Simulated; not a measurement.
# Timings for C5H6BPS: HF and r²SCAN

C5H6BPS (SMILES Bc1cccpc1S) has 14 atoms, and is taken here as neutral and with spin multiplicity 1. A run at the r²SCAN-D4/def2-SVP level (150 basis functions) finished in 6.3 s, on 2 threads of an Intel Xeon at 2.5 GHz (Skylake/Cascade Lake). Every run below took under ten seconds.

Neighbour distances include: C–S 1.77 Å, C–P 1.73 to 1.76 Å, C–C 1.38 to 1.41 Å, B–C 1.55 Å. Single points, run with an electronic-structure code. Each run used 2 threads of an Intel Xeon at 2.5 GHz (Skylake/Cascade Lake).

| Method | Basis | Energy (hartree) | HOMO–LUMO gap (eV) | Wall time | Notes |
| --- | --- | --- | --- | --- | --- |
| r²SCAN-D4 | def2-SVP (150 functions) | −957.92551 | 2.60 | 6.3 s | no search from other starts |
| HF | STO-3G (54 functions) | −944.92892 | – | 1.1 s |  |

No ratio is drawn from the two times, since the runs differ in settings.

The r²SCAN-D4/def2-SVP run was launched with `dft run input.yaml --threads 2 --pin off --max-ram 5220MiB --events-out events.jsonl --progress --plain --runs-dir runs`.

Each time is the wall time of a single run on a host shared with other jobs, which makes it rough. The program was a development build of December 2026, and later builds may differ in speed. Unless noted, its times include a search for a lower state from other starts. The results hold for the settings shown, and need not be converged.
